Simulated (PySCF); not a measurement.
# Timings for SiNH4SeF: SVWN5, CCSD(T) and more

SiNH4SeF has 8 atoms, and is taken here with a charge of +1 and with spin multiplicity 2. A run at the CCSD(T)/6-31G* level (86 basis functions) took 3.6 min in PySCF, on 1 thread of an AMD EPYC 7R43 (Zen 3). Every run below took under five minutes.

Neighbour distances include: Si–Se 2.26 Å, Si–F 1.60 Å, Si–N 1.69 Å, Se–H 1.47 Å. Single points, run with PySCF 2.14.0. Settings: unrestricted. Hardware for each run: 1 thread of an AMD EPYC 7R43 (Zen 3).

| Method | Basis | Energy (hartree) | Correlation energy (hartree) | Wall time | Notes |
| --- | --- | --- | --- | --- | --- |
| SVWN5 | 6-31G* (86 functions) | −2841.82274 | – | 44 s |  |
| revPBE | 6-31G* (86 functions) | −2847.18542 | – | 95 s |  |
| HF | 3-21G (61 functions) | −2831.00695 | – | 1.9 s |  |
| B3LYP | 6-31G* (86 functions) | −2847.54322 | – | 51 s |  |
| M06-2X | 6-31G* (86 functions) | −2847.41345 | – | 2.1 min |  |
| PBE0 | 6-31G* (86 functions) | −2846.92354 | – | 68 s |  |
| B2PLYP | 6-31G* (86 functions) | −2846.83359 | – | 59 s | 16 frozen orbitals |
| CCSD(T) | 6-31G* (86 functions) | −2845.12643 | −0.67786 | 3.6 min | 16 frozen orbitals |

On like hardware and at like settings, PBE0/6-31G* took about 1.6 times as long as SVWN5/6-31G*, B2PLYP/6-31G* about 1.4 times and CCSD(T)/6-31G* about 5.0 times.

The CCSD(T)/6-31G* run was launched with `OMP_NUM_THREADS=1 python run.py`.

Times are wall-clock times, each measured once on a shared host, where other jobs can slow it. Results belong to these settings; their convergence is not shown here.
